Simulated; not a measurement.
# What LDA and CCSD(T) cost for TaH2SO2F

TaH2SO2F (SMILES [OH][Ta]([OH])([F])=[S]) has 7 atoms, and is taken here as neutral and with spin multiplicity 1. A run at the CCSD(T)/def2-TZVPP level (219 basis functions) took 2.2 min, on 4 threads of an Arm Neoverse V2. Every run below took under five minutes.

Neighbour distances: Ta–S 2.16 Å, Ta–F 1.87 Å, Ta–O 1.88 Å, O–H 0.96 Å. Single points, run with an electronic-structure code. Settings: core potential. Each one ran with 4 threads of an Arm Neoverse V2.

| Method | Basis | Energy (hartree) | Correlation energy (hartree) | HOMO–LUMO gap (eV) | Dipole (D) | Wall time | Notes |
| --- | --- | --- | --- | --- | --- | --- | --- |
| LDA | def2-TZVPP (219 functions) | −703.93371 | – | 4.32 | – | 1.0 s |  |
| BLYP-D4 | def2-TZVPP (219 functions) | −707.08288 | – | 4.29 | – | 1.8 s |  |
| B97M-V | def2-TZVPP (219 functions) | −706.92684 | – | 4.87 | – | 6.5 s |  |
| r²SCAN-D4 | def2-TZVPP (219 functions) | −707.00489 | – | 4.77 | 2.41 | 4.0 s | also forces |
| HSE06-D4 | def2-TZVPP (219 functions) | −706.68278 | – | 5.57 | – | 2.4 s |  |
| PBE0-D4 | def2-TZVPP (219 functions) | −706.70158 | – | 6.35 | – | 2.1 s |  |
| r²SCAN0-D4 | def2-TZVPP (219 functions) | −706.89880 | – | 6.63 | – | 3.8 s |  |
| PBE-QIDH | def2-TZVPP (219 functions) | −706.48986 | – | – | – | 4.1 s | 8 frozen orbitals |
| MP2 | def2-QZVPP (382 functions) | −706.10253 | −1.44019 | – | – | 9.5 s | 8 frozen orbitals |
| RPA@PBE | def2-TZVPP (219 functions) | −706.49510 | −1.94428 | – | – | 4.3 s | 8 frozen orbitals |
| CCSD(T) | def2-TZVPP (219 functions) | −705.99687 | −1.35792 | – | – | 2.2 min | 8 frozen orbitals |

On like hardware and at like settings, PBE-QIDH/def2-TZVPP took about 4.1 times as long as LDA/def2-TZVPP, RPA@PBE/def2-TZVPP about 4.3 times and CCSD(T)/def2-TZVPP about 130 times. No ratio to LDA/def2-TZVPP is drawn for r²SCAN-D4/def2-TZVPP or MP2/def2-QZVPP, since the runs differ in settings.

The CCSD(T)/def2-TZVPP run was launched with `dft run in.yaml --threads 4 --pin off --events-out ev --progress --plain --max-ram 10444MiB`.

Times are wall-clock times, each measured once on a shared host, where other jobs can slow it. The program was a development build of December 2026, and later builds may differ in speed. Unless noted, its times include a search for a lower state from other starts. The results hold for the settings shown, and need not be converged.
